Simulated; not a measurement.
# How long does CCSD(T) take for C4H2FNO?

C4H2FNO (SMILES N#CCC(F)=C=O) has 9 atoms, and is taken here as neutral and with spin multiplicity 1. A run at the CCSD(T)/def2-SVP level (108 basis functions) needed 15 s, on 2 threads of an Intel Xeon at 2.7 GHz. Every run below took under a minute.

Neighbour distances include: C–F 1.36 Å, C–O 1.18 Å, C–N 1.17 Å, C–C 1.34 to 1.50 Å. Single points, computed with an electronic-structure code. Each one ran with 2 threads of an Intel Xeon at 2.7 GHz.

| Method | Basis | Energy (hartree) | Correlation energy (hartree) | Wall time | Notes |
| --- | --- | --- | --- | --- | --- |
| MP2 | def2-TZVPP (245 functions) | −382.73288 | −1.27583 | 9.3 s | 7 frozen orbitals |
| CCSD(T) | def2-SVP (108 functions) | −382.09250 | −1.09136 | 15 s | 7 frozen orbitals |

No cost ratio is given, since the runs differ in settings.

Another geometry was used too. Neighbour distances include: C–F 1.36 Å, C–O 1.16 Å, C–N 1.14 Å, C–C 1.31 to 1.51 Å. Single point, computed with an electronic-structure code. Settings: def2-SVP (108 functions); no search from other starts. r²SCAN-D4 took 1.6 s on 2 threads of an Intel Xeon at 2.7 GHz. Result: energy −382.86584 hartree.

The CCSD(T)/def2-SVP run was launched with `dft run input.yaml --threads 2 --pin off --max-ram 4350MiB --events-out events.jsonl --progress --plain --runs-dir runs`.

Each time is the wall time of a single run on a host shared with other jobs, which makes it rough. The program was a development build of December 2026, and later builds may differ in speed. Unless noted, its times include a search for a lower state from other starts. The results hold for the settings shown, and need not be converged.
